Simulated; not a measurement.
# The cost of calculations on C6H7N

C6H7N (SMILES C=CC1(C#N)CC1) has 14 atoms, and is taken here as neutral and with spin multiplicity 1. A run at the CCSD(T)/def2-SVP level (133 basis functions) finished in 55 s, on 2 threads of an Intel Xeon at 2.5 GHz (Skylake/Cascade Lake).

Neighbour distances: C–N 1.16 Å, C–C 1.34 to 1.53 Å, C–H 1.09 Å. Single points, run with an electronic-structure code. Hardware for each run: 2 threads of an Intel Xeon at 2.5 GHz (Skylake/Cascade Lake).
- MP2 (def2-TZVPP, 315 functions; 7 frozen orbitals): 44 s; energy −286.92695 hartree, correlation energy −1.15573 hartree
- CCSD(T) (def2-SVP, 133 functions; 7 frozen orbitals): 55 s; energy −286.49968 hartree, correlation energy −1.04564 hartree

No ratio is drawn from the two times, since the runs differ in settings.

Another geometry was used too. Neighbour distances: C–N 1.14 Å, C–C 1.32 to 1.52 Å, C–H 1.08 Å. Single point, computed with an electronic-structure code. Settings: def2-SVP (133 functions); no search from other starts. r²SCAN-D4 took 1.6 s on 4 threads of an Arm Neoverse V1. Result: energy −287.14068 hartree.

The CCSD(T)/def2-SVP run was launched with `dft run input.yaml --threads 2 --pin off --max-ram 5220MiB --events-out events.jsonl --progress --plain --runs-dir runs`.

Times are wall-clock times, each measured once on a host shared with other jobs, which makes it rough. The program was a development build of December 2026, and later builds may differ in speed. Unless noted, its times include a search for a lower state from other starts. The results hold for the settings shown, and need not be converged.
